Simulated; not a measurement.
Timings for Hg4S5: PBE, RPA@PBE and more

Hg4S5 has 9 atoms, and is taken here as neutral and with spin multiplicity 1. A run at the RPA@PBE/def2-SVP level (218 basis functions) took 16 s, on 4 threads of an Arm Neoverse V2, building on an earlier run.

Neighbour distances: Hg–Hg 3.09 to 3.26 Å, Hg–S 2.41 to 2.44 Å, S–S 2.09 to 2.15 Å. No bond of normal length joins Hg3S5 and Hg, which come within 3.45 Å. Single points, computed with an electronic-structure code. Settings: no search from other starts; core potential; started from an earlier run. Each run used 4 threads of an Arm Neoverse V2.

Method     Basis                      Energy (hartree)  Correlation energy (hartree)  HOMO–LUMO gap (eV)  Wall time  Notes
PBE-D4     def2-SVP (218 functions)   −2603.76407       –                             2.26                5.0 s
r²SCAN-D4  def2-TZVP (357 functions)  −2605.31330       –                             2.54                27 s
HF         def2-TZVP (357 functions)  −2597.92338       –                             8.73                16 s
HSE06-D4   def2-TZVP (357 functions)  −2604.44041       –                             3.20                25 s
PBE0-D4    def2-SVP (218 functions)   −2603.74016       –                             3.96                10 s
MP2        def2-SVP (218 functions)   −2599.34965       −2.16292                      –                   11 s       25 frozen orbitals
RPA@PBE    def2-SVP (218 functions)   −2599.99915       −2.96328                      –                   16 s       25 frozen orbitals

No ratio to PBE-D4/def2-SVP is drawn for the higher levels, because of different settings or a start from an earlier run.

The RPA@PBE/def2-SVP run was launched with:
    dft run in.yaml --threads 4 --pin off --events-out ev --progress --plain --max-ram 4787MiB

Times are wall-clock times, each measured once on a shared host, where other jobs can slow it. The times of the program are those of a development build of December 2026. Results belong to these settings; their convergence is not shown here.
